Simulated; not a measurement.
# The cost of calculations on KSrBi2O5

The system is a crystal of composition KSrBi2O5. A run at the r²SCAN level (9 atoms, 6×6×4 k mesh) finished in 2.0 min, on 2 threads of an AMD EPYC (Zen 3). Every run below took under five minutes.

Cell: 9 atoms, space group P4/mmm, edges of 4.428, 4.428 and 7.874 Å, angles of 90°, 17.16 Å³ per atom. Single points with forces, stress, Bader charges and fields on a grid, run with an electronic-structure code. Settings: plane waves to 500 eV with PAW; a 6×6×4 k mesh; no spin polarisation. Each run used 2 threads of an AMD EPYC (Zen 3).

| Method | Gap (eV) | Pressure (GPa) | Largest force (eV/Å) | Wall time |
| --- | --- | --- | --- | --- |
| PBE | none | −0.3 | 0.099 | 1.8 min |
| r²SCAN | none | −4.1 | 0.458 | 2.0 min |

No ratio is drawn from the two times, since the runs differ in settings.

The r²SCAN run was launched with `dft run input.yaml --threads 2 --pin off --max-ram 4096MiB --backend cpu --events-out ev --progress --plain --runs-dir out`.

Each time is the wall time of a single run on a shared host, where other jobs can slow it. The program was a development build of December 2026, and later builds may differ in speed. Results belong to these settings; their convergence is not shown here.
